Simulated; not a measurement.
# The cost of calculations on Si2H4Cl

Si2H4Cl has 7 atoms, and is taken here with a charge of −1 and with spin multiplicity 1. A run at the CCSD(T)/def2-TZVPPD level (215 basis functions) finished in 47 s, on 2 threads of an Arm Neoverse V2. Every run below took under a minute.

Neighbour distances: Si–Si 2.19 Å, Cl–H 1.29 Å, Si–H 1.51 to 1.54 Å. No bond of normal length joins Si2H3 and HCl, which come within 3.81 Å. Single points, computed with an electronic-structure code. Settings: def2-TZVPPD (215 functions). Each one ran with 2 threads of an Arm Neoverse V2.

| Method | Energy (hartree) | Correlation energy (hartree) | HOMO–LUMO gap (eV) | Wall time | Notes |
| --- | --- | --- | --- | --- | --- |
| PBE-D4 | −1041.11826 | – | – | 1.9 s |  |
| r²SCAN-D4 | −1041.51234 | – | – | 4.4 s |  |
| B3LYP-D4 | −1041.67285 | – | – | 3.3 s |  |
| PBE0-D4 | −1041.20451 | – | 3.12 | 3.1 s |  |
| ωB97M-V | −1041.51595 | – | – | 10 s |  |
| CCSD(T) | −1040.21491 | −0.55125 | – | 47 s | 15 frozen orbitals |

On like hardware and at like settings, r²SCAN-D4 took about 2.2 times as long as PBE-D4, ωB97M-V about 5.1 times and CCSD(T) about 24 times.

The CCSD(T) run was launched with `dft run in.yaml --threads 2 --pin off --events-out ev --progress --plain --max-ram 4352MiB`.

Times are wall-clock times, each measured once on a host shared with other jobs, which makes it rough. The program was a development build of December 2026, and later builds may differ in speed. Unless noted, its times include a search for a lower state from other starts. The results hold for the settings shown, and need not be converged.
